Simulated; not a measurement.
# Cu3F4 at 3 levels of theory: results, times and hardware

Cu3F4 has 7 atoms, and is taken here with a charge of +1 and with spin multiplicity 1. A run at the PBE0-D4/def2-TZVP level (259 basis functions) took 11 s, on 4 threads of an Arm Neoverse V2. Every run below took under a minute.

Neighbour distances: Cu–Cu 2.49 to 2.52 Å, Cu–F 1.89 to 2.32 Å. Single points, run with an electronic-structure code. Settings: def2-TZVP (259 functions); no search from other starts. Hardware for each run: 4 threads of an Arm Neoverse V2.
- PBE-D4 (started from an earlier run): 4.4 s; energy −5319.82465 hartree
- r²SCAN-D4 (started from an earlier run): 10 s; energy −5320.73043 hartree
- PBE0-D4: 11 s; energy −5319.74602 hartree, HOMO–LUMO gap 1.60 eV

No ratio to PBE-D4 is drawn for r²SCAN-D4 or PBE0-D4, because of different settings or a start from an earlier run.

The PBE0-D4 run was launched with `dft run in.yaml --threads 4 --pin off --events-out ev --progress --plain --max-ram 4787MiB`.

Each time is the wall time of a single run on a shared host, where other jobs can slow it. The program was a development build of December 2026, and later builds may differ in speed. Results belong to these settings; their convergence is not shown here.
